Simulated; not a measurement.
# Timings for KSiNH3F: HF and r²SCAN

KSiNH3F (SMILES N[Si+](F)[KH-]) has 7 atoms, and is taken here as neutral and with spin multiplicity 1. A run at the r²SCAN-D4/def2-SVP level (85 basis functions) needed 3.3 s, on 2 threads of an Intel Xeon at 2.5 GHz (Skylake/Cascade Lake). Every run below took under ten seconds.

Neighbour distances include: K–Si 3.24 Å, Si–F 1.65 Å, Si–N 1.69 Å, K–H 1.80 Å. Single points, computed with an electronic-structure code. Each run used 2 threads of an Intel Xeon at 2.5 GHz (Skylake/Cascade Lake).

| Method | Basis | Energy (hartree) | Wall time | Notes |
| --- | --- | --- | --- | --- |
| r²SCAN-D4 | def2-SVP (85 functions) | −1045.36960 | 3.3 s | no search from other starts |
| HF | STO-3G (35 functions) | −1032.11134 | 0.64 s |  |

No ratio is drawn from the two times, since the runs differ in settings.

The r²SCAN-D4/def2-SVP run was launched with `dft run input.yaml --threads 2 --pin off --max-ram 4350MiB --events-out events.jsonl --progress --plain --runs-dir runs`.

Each time is the wall time of a single run on a host shared with other jobs, which makes it rough. The times of the program are those of a development build of December 2026. Unless noted, its times include a search for a lower state from other starts. The results hold for the settings shown, and need not be converged.
